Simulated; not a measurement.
# C6H9B at 7 levels of theory: results, times and hardware

C6H9B has 16 atoms, and is taken here with a charge of +1 and with spin multiplicity 2. A run at the CCSD(T)/def2-TZVPP level (343 basis functions) took 2.3 min, on one NVIDIA H100 GPU and 2 threads of an AMD EPYC 7R13 (Zen 3).

Neighbour distances: C–C 1.34 Å, B–C 1.56 Å, C–H 1.09 Å. Single points, run with an electronic-structure code. Settings: def2-TZVPP (343 functions); unrestricted. Hardware for each run: one NVIDIA H100 GPU and 2 threads of an AMD EPYC 7R13 (Zen 3).

| Method | Energy (hartree) | Correlation energy (hartree) | Wall time | Notes |
| --- | --- | --- | --- | --- |
| PBE-D4 | −258.23868 | – | 33 s |  |
| r²SCAN-D4 | −258.43103 | – | 44 s |  |
| B3LYP-D4 | −258.62857 | – | 28 s |  |
| PBE0-D4 | −258.26567 | – | 31 s |  |
| ωB97M-V | −258.44828 | – | 64 s |  |
| B2PLYP | −258.34000 | – | 35 s | 7 frozen orbitals |
| CCSD(T) | −257.97712 | −1.11225 | 2.3 min | 7 frozen orbitals |

No ratio to PBE-D4 is drawn for the higher levels, because of different settings or searches for a lower state. A busy host probably lengthened several of these runs.

The CCSD(T) run was launched with `dft run in.yaml --threads 2 --pin off --events-out ev --progress --plain --max-ram 32768MiB --backend cuda --devices 0, --max-vram 18GiB`.

Times are wall-clock times, each measured once on a shared host, where other jobs can slow it. Other jobs may have used the GPU too. The times of the program are those of a development build of December 2026. Unless noted, its times include a search for a lower state from other starts. Results belong to these settings; their convergence is not shown here.
